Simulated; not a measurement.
# The cost of calculations on BGeSiH7

BGeSiH7 (SMILES B[SiH2][GeH3]) has 10 atoms, and is taken here as neutral and with spin multiplicity 3, which need not be its ground state. A run at the r²SCAN-D4/def2-SVP level (99 basis functions) took 1.9 s, on 2 threads of an Intel Xeon 6975P-C (Granite Rapids).

Neighbour distances include: Ge–Si 2.37 Å, B–Si 1.94 Å, Ge–H 1.50 to 1.51 Å, Si–H 1.47 Å. Single point, computed with an electronic-structure code. Settings: def2-SVP (99 functions); unrestricted; no search from other starts. r²SCAN-D4 took 1.9 s on 2 threads of an Intel Xeon 6975P-C (Granite Rapids). Result: energy −2394.95108 hartree.

Another geometry was used too. Neighbour distances include: Ge–Si 2.30 Å, B–Si 1.91 Å, Ge–H 1.48 Å, Si–H 1.43 Å. The geometry need not be a minimum. Single point with forces, run with an electronic-structure code. Settings: def2-SVPD (138 functions); unrestricted. SVWN5 took 3.4 s on 2 threads of an Arm Neoverse V1. Result: energy −2390.33378 hartree, dipole 2.24 D.

The r²SCAN-D4/def2-SVP run was launched with `dft run input.yaml --threads 2 --pin off --max-ram 4350MiB --events-out events.jsonl --progress --plain --runs-dir runs`.

Each time is the wall time of a single run on a shared host, where other jobs can slow it. The program was a development build of December 2026, and later builds may differ in speed. Unless noted, its times include a search for a lower state from other starts. The results hold for the settings shown, and need not be converged.
